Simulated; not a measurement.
# Timings for C2H2FSi: r²SCAN, CCSD(T) and more

C2H2FSi (SMILES F[Si]1C=C1) has 6 atoms, and is taken here as neutral and with spin multiplicity 2. A run at the CCSD(T)/def2-SVP level (70 basis functions) finished in 8.1 s, on 1 thread of an Arm Neoverse V1. Every run below took under a minute.

Neighbour distances: Si–F 1.63 Å, Si–C 1.81 Å, C–C 1.36 Å, C–H 1.09 Å. Single points, computed with an electronic-structure code. Settings: unrestricted. Each one ran with 1 thread of an Arm Neoverse V1.
- PBE0 (def2-TZVPD, 175 functions; also forces): 9.9 s; energy −466.46624 hartree, dipole 1.81 D
- MP2 (def2-TZVPP, 163 functions; 8 frozen orbitals): 6.9 s; energy −465.95933 hartree, correlation energy −0.64969 hartree
- CCSD(T) (def2-SVP, 70 functions; 8 frozen orbitals): 8.1 s; energy −465.53954 hartree, correlation energy −0.55602 hartree

No ratio to PBE0/def2-TZVPD is drawn for MP2/def2-TZVPP or CCSD(T)/def2-SVP, since the runs differ in settings.

Another geometry was used too. Neighbour distances: Si–F 1.64 Å, Si–C 1.86 Å, C–C 1.35 Å, C–H 1.08 Å. Single point, run with an electronic-structure code. Settings: def2-SVP (70 functions); unrestricted; no search from other starts. r²SCAN-D4 took 3.3 s on 1 thread of an Arm Neoverse V1. Result: energy −466.34187 hartree.

The CCSD(T)/def2-SVP run was launched with `dft run input.yaml --threads 1 --pin off --max-ram 2610MiB --events-out events.jsonl --progress --plain --runs-dir runs`.

Each time is the wall time of a single run on a host shared with other jobs, which makes it rough. The program was a development build of December 2026, and later builds may differ in speed. Unless noted, its times include a search for a lower state from other starts. Results belong to these settings; their convergence is not shown here.
